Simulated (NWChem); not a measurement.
# The cost of calculations on P4H2

P4H2 has 6 atoms, and is taken here as neutral and with spin multiplicity 1. A run at the MP2/def2-SVPD level (112 basis functions) needed 51 s in NWChem, on 1 thread of an Intel Xeon Platinum 8259CL (Cascade Lake). Every run below took under a minute.

Neighbour distances: P–P 2.18 Å, H–H 0.75 Å. No bond of normal length joins P4 and H2, which come within 2.70 Å. Single point, run with NWChem 7.3.0. Settings: 6-31G* (76 functions). TPSS took 11 s on 1 thread of an AMD EPYC 9R45 (Zen 5). Result: energy −1366.64941 hartree, dipole 0.19 D.

Another geometry was used too. Neighbour distances: P–P 2.18 Å, H–H 0.75 Å. No bond of normal length joins P4 and H2, which come within 3.03 Å. Single point, run with NWChem 7.3.0. Settings: def2-SVPD (112 functions). MP2 (20 frozen orbitals) took 51 s on 1 thread of an Intel Xeon Platinum 8259CL (Cascade Lake). Result: energy −1364.19574 hartree, correlation energy −0.50940 hartree.

The MP2/def2-SVPD run was launched with `nwchem h2p4.nw > h2p4.out`.

Each time is the wall time of a single run on a shared host, where other jobs can slow it. The results hold for the settings shown, and need not be converged.
